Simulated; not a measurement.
# C3H5Li: results and run times by method

C3H5Li has 9 atoms, and is taken here as neutral and with spin multiplicity 1. A run at the CCSD(T)/def2-TZVPP level (182 basis functions) finished in 26 s, on 2 threads of an Intel Xeon Platinum 8259CL (Cascade Lake). Every run below took under a minute.

Neighbour distances: C–C 1.39 Å, Li–C 2.02 to 2.07 Å, C–H 1.08 to 1.09 Å. Single points, computed with an electronic-structure code. Settings: def2-TZVPP (182 functions). Hardware for each run: 2 threads of an Intel Xeon Platinum 8259CL (Cascade Lake).
- PBE-D4: 1.9 s; energy −124.68186 hartree
- r²SCAN-D4: 3.3 s; energy −124.78642 hartree
- B3LYP-D4: 2.9 s; energy −124.88806 hartree
- PBE0-D4: 2.5 s; energy −124.70046 hartree, HOMO–LUMO gap 3.97 eV
- ωB97M-V: 7.0 s; energy −124.79011 hartree
- CCSD(T) (3 frozen orbitals): 26 s; energy −124.57903 hartree, correlation energy −0.61032 hartree

At the same numerical settings on the same kind of machine, r²SCAN-D4 took about 1.7 times as long as PBE-D4, ωB97M-V about 3.6 times and CCSD(T) about 13 times.

The CCSD(T) run was launched with `dft run in.yaml --threads 2 --pin off --events-out ev --progress --plain --max-ram 4352MiB`.

Times are wall-clock times, each measured once on a host shared with other jobs, which makes it rough. The times of the program are those of a development build of December 2026. Unless noted, its times include a search for a lower state from other starts. Results belong to these settings; their convergence is not shown here.
